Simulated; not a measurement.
# How long does PBE0 take for GaSi2H9O?

GaSi2H9O has 13 atoms, and is taken here with a charge of −1 and with spin multiplicity 2. A run at the PBE0/def2-SVPD level (181 basis functions) took 4.8 s, on 2 threads of an Intel Xeon 6975P-C (Granite Rapids). Every run below took under ten seconds.

Neighbour distances: Ga–O 2.20 Å, Si–O 1.68 Å, Ga–H 1.57 to 1.58 Å, Si–H 1.48 Å. Single point with forces, run with an electronic-structure code. Settings: cc-pVDZ (122 functions); unrestricted. revPBE0-D3(BJ)-ATM took 4.9 s on 4 threads of an Arm Neoverse V1. Result: energy −2584.17251 hartree.

Another geometry was used too. Neighbour distances: Ga–O 2.18 Å, Si–O 1.70 Å, Ga–H 1.57 to 1.58 Å, Si–H 1.48 to 1.49 Å. Single point, computed with an electronic-structure code. Settings: def2-SVPD (181 functions); unrestricted; no search from other starts. PBE0 took 4.8 s on 2 threads of an Intel Xeon 6975P-C (Granite Rapids). Result: energy −2583.42640 hartree.

The PBE0/def2-SVPD run was launched with `dft run input.yaml --threads 2 --pin off --max-ram 6090MiB --events-out events.jsonl --progress --plain --runs-dir runs`.

Times are wall-clock times, each measured once on a host shared with other jobs, which makes it rough. The program was a development build of December 2026, and later builds may differ in speed. Unless noted, its times include a search for a lower state from other starts. The results hold for the settings shown, and need not be converged.
